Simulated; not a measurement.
The cost of calculations on C6H7NO2

C6H7NO2 (SMILES C=C(O)C#CC(O)=NC) has 16 atoms, and is taken here as neutral and with spin multiplicity 1. A run at the r²SCAN-D4/def2-SVP level (161 basis functions) took 6.9 s, on 2 threads of an Intel Xeon at 2.5 GHz (Skylake/Cascade Lake). Every run below took under ten seconds.

Neighbour distances include: C–O 1.34 to 1.36 Å, C–N 1.27 to 1.44 Å, C–C 1.21 to 1.43 Å, O–H 0.96 to 0.97 Å. Single points, run with an electronic-structure code. Hardware for each run: 2 threads of an Intel Xeon at 2.5 GHz (Skylake/Cascade Lake).

Method     Basis                     Energy (hartree)  HOMO–LUMO gap (eV)  Wall time  Notes
r²SCAN-D4  def2-SVP (161 functions)  −437.38095        3.62                6.9 s      no search from other starts
HF         STO-3G (52 functions)     −429.76506        –                   1.3 s

No cost ratio is given, since the runs differ in settings.

The r²SCAN-D4/def2-SVP run was launched with:
    dft run input.yaml --threads 2 --pin off --max-ram 5220MiB --events-out events.jsonl --progress --plain --runs-dir runs

Times are wall-clock times, each measured once on a host shared with other jobs, which makes it rough. The times of the program are those of a development build of December 2026. Unless noted, its times include a search for a lower state from other starts. Results belong to these settings; their convergence is not shown here.
